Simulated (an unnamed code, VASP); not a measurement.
# Yb3Si5 at 2 levels of theory: results, times and hardware

The system is a periodic cell of composition Yb3Si5. A run at the r²SCAN level (24 atoms, 3×3×3 k mesh) needed 1.9 h in VASP, with 1 MPI rank on an AMD EPYC (Zen 5).

Cell: 24 atoms, space group P-62m, edges of 7.771 Å, angles of 93.7°, 19.43 Å³ per atom. Single point with forces and stress, run with the unnamed code. Settings: plane waves to 420 eV with PAW; a 3×3×3 k mesh; no spin polarisation; PBE on 8 threads of an AMD EPYC 7R43 (Zen 3). Result: no gap, pressure 0.0 GPa, largest force 0.007 eV/Å.

Another cell: 24 atoms, space group P-62m, edges of 7.818 Å, angles of 94.7°, 19.70 Å³ per atom. Single point with forces and stress, run with VASP 6.6.1. Settings: plane waves to 520 eV with PAW (Si, Yb); a 3×3×3 k mesh; no spin polarisation. r²SCAN took 1.9 h with 1 MPI rank on an AMD EPYC (Zen 5). Result: no gap, pressure −0.1 GPa, largest force 0.032 eV/Å.

The time of r²SCAN includes a first step with PBE, which took 41 min.

Each step of the r²SCAN run was launched with `mpirun -np 1 vasp_std > vasp.out`.

Each time is the wall time of a single run on a shared host, where other jobs can slow it. The unnamed code was a development build of December 2026. Results belong to these settings; their convergence is not shown here.
